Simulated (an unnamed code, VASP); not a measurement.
Timings for KI: PBE, G₀W₀@PBE and more

The system is a crystal of composition KI. A run at the G₀W₀@PBE level (2 atoms, 4×4×4 k mesh) finished in 95 s in the unnamed code, on one NVIDIA H100 GPU and 2 threads of an AMD EPYC 7R13 (Zen 3).

Cell: 2 atoms, space group F-43m, edges of 5.609 Å, angles of 60°, 62.38 Å³ per atom. Single points, run with the unnamed code. Settings: no spin polarisation.

Method       Basis        k mesh  Gap (eV)  Pressure (GPa)  Wall time  Hardware                                            Notes
PBE          PAW, 420 eV  6×6×6   3.93      0.2             2.2 s      2 threads, Arm Neoverse V2                          also forces, stress and bands on a path
PBEsol       PAW, 420 eV  4×4×4   3.94      −0.2            0.60 s     4 threads, Arm Neoverse V2                          also forces and stress
r²SCAN       PAW, 500 eV  4×4×4   4.48      0.0             1.9 s      4 threads, Arm Neoverse V1                          also forces and stress
HSE06        PAW, 420 eV  4×4×4   4.88      0.1             11 s       4 threads, Arm Neoverse V2                          also forces and stress
PBE0         PAW, 420 eV  4×4×4   5.60      0.1             57 s       2 threads, Arm Neoverse V1                          also forces, stress and bands on a path
G₀W₀@PBE     PAW, 420 eV  4×4×4   6.47      –               95 s       1 × NVIDIA H100 + 2 threads, AMD EPYC 7R13 (Zen 3)  1327 empty bands; screening to 260 eV; contour deformation
G₀W₀@PBE0    PAW, 420 eV  4×4×4   7.13      –               1.7 min    1 × NVIDIA H100 + 2 threads, AMD EPYC 7R13 (Zen 3)  684 empty bands; screening to 180 eV; contour deformation
G₀W₀@r²SCAN  PAW, 500 eV  4×4×4   6.75      –               74 s       1 × NVIDIA H100 + 2 threads, AMD EPYC 7R13 (Zen 3)  684 empty bands; screening to 180 eV; contour deformation

No ratio to PBE is drawn for the higher levels, since the runs differ in hardware and settings. From PBEsol to HSE06 the gap goes from 3.94 to 4.88 eV. The 6.47 eV of G₀W₀@PBE is a quasiparticle gap; its starting point has 3.93 eV. A busy host probably lengthened the run of G₀W₀@PBE0.

The cell is the same as above. Single points, computed with VASP 6.6.1. Settings: no spin polarisation.

Method      Basis                        k mesh  Gap (eV)  Pressure (GPa)  Hardware                                          Notes
PBE         PAW (I, K_sv), 520 eV        4×4×4   3.93      0.2             1 MPI rank, Intel Xeon 6975P-C (Granite Rapids)
r²SCAN      PAW (I, K_sv), 520 eV        4×4×4   4.47      0.0             1 MPI rank, Intel Xeon 6975P-C (Granite Rapids)
HSE06       PAW (I, K_sv), 520 eV        4×4×4   4.88      0.1             1 MPI rank, Intel Xeon 6975P-C (Granite Rapids)
G₀W₀@HSE06  PAW (I_GW, K_sv_GW), 500 eV  2×2×2   6.76      –               1 MPI rank, Intel Xeon Platinum 8375C (Ice Lake)  158 bands; screening to 100 eV; PRECFOCK = Fast

From PBE to HSE06 the gap goes from 3.93 to 4.88 eV. The 6.76 eV of G₀W₀@HSE06 is a quasiparticle gap; its starting point has 4.90 eV.

The starting cell is the same as above. Relaxation of cell and atoms, run with VASP 6.6.1. Settings: plane waves to 600 eV with PAW (I, K_sv); a 4×4×4 k mesh; no spin polarisation. HSE06 result: relaxed volume 63.18 Å³/atom, gap 4.86 eV.

Starting cell: 2 atoms, space group F-43m, edges of 5.653 Å, angles of 60°, 63.87 Å³ per atom. Relaxations of cell and atoms, computed with VASP 6.6.1. Settings: plane waves to 600 eV with PAW (I, K_sv); a 6×6×6 k mesh; no spin polarisation. Hardware for each run: 1 MPI rank on an Intel Xeon 6975P-C (Granite Rapids).

Method  Relaxed volume (Å³/atom)  Gap (eV)
LDA     56.02                     3.80
r²SCAN  62.48                     4.47

The cell relaxes to 62.48 Å³ per atom with r²SCAN, against 56.02 with LDA.

Each step of the r²SCAN (VASP, relaxation) run was launched with:
    mpirun -np 1 vasp_std > vasp.out

Times are wall-clock times, each measured once on a host shared with other jobs, which makes it rough. Other jobs may have used the GPU too. The times of the unnamed code are those of a development build of December 2026. Gaps are read on the k mesh, which can miss the band edges. Results belong to these settings; their convergence is not shown here.
